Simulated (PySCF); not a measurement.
# C8H10P2 at 2 levels of theory: results, times and hardware

C8H10P2 (SMILES PP1Cc2ccccc2C1) has 20 atoms, and is taken here as neutral and with spin multiplicity 1. An NMR calculation at the PBE0/pcSseg-1 level (234 basis functions) needed 30 s in PySCF, on 1 thread of an AMD EPYC 9R45 (Zen 5).

Neighbour distances include: P–P 2.24 Å, C–P 1.88 Å, C–C 1.39 to 1.51 Å, P–H 1.43 Å. NMR calculations, run with PySCF 2.14.0 (with in-house routines). Settings: pcSseg-1 (234 functions); density fitting. Hardware for each run: 1 thread of an AMD EPYC 9R45 (Zen 5).

| Method | Mean C shielding (ppm) | Mean H shielding (ppm) | HOMO–LUMO gap (eV) | Wall time | Notes |
| --- | --- | --- | --- | --- | --- |
| KT2 | 78.5 | 26.67 | 4.26 | 48 s |  |
| PBE0 | 72.0 | 26.59 | 6.17 | 30 s | continuum solvent, cyclohexane |

No cost ratio is given, since the runs differ in settings.

Times are wall-clock times, each measured once on a shared host, where other jobs can slow it. Results belong to these settings; their convergence is not shown here.
